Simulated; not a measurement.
# How long does PBE0 take for C2H7ISn?

C2H7ISn has 11 atoms, and is taken here with a charge of +1 and with spin multiplicity 2. A run at the PBE0-D4/def2-TZVP level (204 basis functions) took 46 s, on 4 threads of an Intel Xeon at 2.5 GHz. Every run below took under five minutes.

Neighbour distances: Sn–I 2.73 Å, Sn–C 2.15 Å, Sn–H 1.72 Å, C–H 1.10 Å. Single points, computed with an electronic-structure code. Settings: def2-TZVP (204 functions); unrestricted; no search from other starts; core potential. Each one ran with 4 threads of an Intel Xeon at 2.5 GHz.
- PBE-D4 (started from an earlier run): 24 s; energy −592.05324 hartree
- PBE0-D4: 46 s; energy −592.09824 hartree
- ωB97X-V (started from an earlier run): 76 s; energy −592.11568 hartree

No ratio to PBE-D4 is drawn for PBE0-D4 or ωB97X-V, because of different settings or a start from an earlier run.

The PBE0-D4 run was launched with `dft run in.yaml --threads 4 --pin off --events-out ev --progress --plain --max-ram 4787MiB`.

Each time is the wall time of a single run on a shared host, where other jobs can slow it. The times of the program are those of a development build of December 2026. The results hold for the settings shown, and need not be converged.
